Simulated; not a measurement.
# C2H5BrClGa: results and run times by method

C2H5BrClGa (SMILES [CH3][Ga]([Cl])[CH2]Br) has 10 atoms, and is taken here as neutral and with spin multiplicity 1. A run at the CCSD(T)/def2-SVP level (135 basis functions) finished in 65 s, on 2 threads of an Intel Xeon at 2.5 GHz (Skylake/Cascade Lake).

Neighbour distances: Ga–Cl 2.18 Å, C–Br 1.99 Å, Ga–C 1.97 to 1.98 Å, C–H 1.10 Å. Single points, computed with an electronic-structure code. Each run used 2 threads of an Intel Xeon at 2.5 GHz (Skylake/Cascade Lake).

| Method | Basis | Energy (hartree) | Correlation energy (hartree) | Wall time | Notes |
| --- | --- | --- | --- | --- | --- |
| MP2 | def2-TZVPP (270 functions) | −5034.96473 | −1.03987 | 26 s | 25 frozen orbitals |
| CCSD(T) | def2-SVP (135 functions) | −5034.03133 | −0.91619 | 65 s | 25 frozen orbitals |

No cost ratio is given, since the runs differ in settings.

The CCSD(T)/def2-SVP run was launched with `dft run input.yaml --threads 2 --pin off --max-ram 5220MiB --events-out events.jsonl --progress --plain --runs-dir runs`.

Times are wall-clock times, each measured once on a shared host, where other jobs can slow it. The program was a development build of December 2026, and later builds may differ in speed. Unless noted, its times include a search for a lower state from other starts. The results hold for the settings shown, and need not be converged.
